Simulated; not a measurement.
# What PBE and r²SCAN cost for Li3Zn5

The system is a crystal of composition Li3Zn5. A run at the r²SCAN level (8 atoms, 10×10×10 k mesh) finished in 2.2 min, on 1 thread of an AMD EPYC 7B13 (Zen 3). Every run below took under five minutes.

Cell: 8 atoms, space group Im-3m, edges of 5.318 Å, angles of 109.5°, 14.47 Å³ per atom. Single points with forces, stress, bands on a path, DOS, Bader charges, populations and fields on a grid, run with an electronic-structure code. Settings: a 10×10×10 k mesh; no spin polarisation. Each one ran with 1 thread of an AMD EPYC 7B13 (Zen 3).

| Method | Basis | Gap (eV) | Pressure (GPa) | Wall time |
| --- | --- | --- | --- | --- |
| PBE | PAW, 420 eV | none | 0.0 | 90 s |
| r²SCAN | PAW, 500 eV | none | −2.2 | 2.2 min |

No ratio is drawn from the two times, since the runs differ in settings.

The r²SCAN run was launched with `dft run input.yaml --threads 1 --pin off --max-ram 2560MiB --backend cpu --events-out ev --progress --plain --runs-dir out`.

Times are wall-clock times, each measured once on a shared host, where other jobs can slow it. The program was a development build of December 2026, and later builds may differ in speed. Results belong to these settings; their convergence is not shown here.
